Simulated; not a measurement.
The cost of calculations on Li2H

The system is a crystal of composition Li2H. A run at the r²SCAN level (3 atoms, 18×18×18 k mesh) took 47 s, on 1 thread of an Intel Xeon 6975P-C (Granite Rapids).

Cell: 3 atoms, space group R-3m, edges of 5.230 Å, angles of 31.5°, 11.57 Å³ per atom. Single points with forces, stress, bands on a path, DOS, Bader charges and populations, run with an electronic-structure code. Settings: an 18×18×18 k mesh; no spin polarisation. Each run used 1 thread of an Intel Xeon 6975P-C (Granite Rapids).

Method  Basis        Gap (eV)  Pressure (GPa)  Largest force (eV/Å)  Wall time  Notes
PBE     PAW, 420 eV  none      0.0             0.000                 42 s       also fields on a grid
PBEsol  PAW, 420 eV  none      −0.3            0.009                 39 s
r²SCAN  PAW, 500 eV  none      0.3             0.028                 47 s       also fields on a grid

No ratio to PBE is drawn for r²SCAN, since the runs differ in settings.

The r²SCAN run was launched with:
    dft run input.yaml --threads 1 --pin off --max-ram 2560MiB --backend cpu --events-out ev --progress --plain --runs-dir out

Times are wall-clock times, each measured once on a host shared with other jobs, which makes it rough. The times of the program are those of a development build of December 2026. The results hold for the settings shown, and need not be converged.
